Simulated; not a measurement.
The cost of calculations on Ba8Ti9O24

The system is a supercell of composition Ba8Ti9O24 with a charge of +1 per cell. A run at the r²SCAN level (41 atoms, 1×1×1 shifted k mesh) took 29 s, on one NVIDIA H100 GPU and 4 threads of an AMD EPYC 7R13 (Zen 3). Every run below took under five minutes.

Cell: 41 atoms, edges of 7.940 Å, angles of 90°, 12.21 Å³ per atom. Single point with forces, populations and analysis of states, computed with an electronic-structure code. Settings: plane waves to 500 eV with PAW; a 1×1×1 shifted k mesh; spin-polarised; symmetry off. r²SCAN took 29 s on one NVIDIA H100 GPU and 4 threads of an AMD EPYC 7R13 (Zen 3). Result: gap 0.30 eV, largest force 0.360 eV/Å, net moment 1.00 μB.

Starting cell: 41 atoms, edges of 7.940 Å, angles of 90°, 12.21 Å³ per atom. Its atoms' positions may differ from those above. Relaxation of the atoms, computed with an electronic-structure code. Further output: populations. Settings: plane waves to 420 eV with PAW; a 1×1×1 shifted k mesh; spin-polarised; symmetry off. PBEsol took 80 s on one NVIDIA H100 GPU and 4 threads of an AMD EPYC 7R13 (Zen 3). Result: gap 0.17 eV, net moment 1.00 μB.

The r²SCAN run was launched with:
    dft run in.yaml --threads 4 --pin off --max-ram 61750MiB --runs-dir r --events-out ev --progress --plain --backend cuda --devices 0, --max-vram 37GiB

Times are wall-clock times, each measured once on a host shared with other jobs, which makes it rough. Other jobs may have used the GPU too. The times of the program are those of a development build of December 2026. With spin, its times can include a search for a lower state. Gaps lie between the cell's highest filled and lowest empty level on the k mesh. The 1×1×1 mesh is coarse, and a denser one would cost more. Results belong to these settings; their convergence is not shown here.
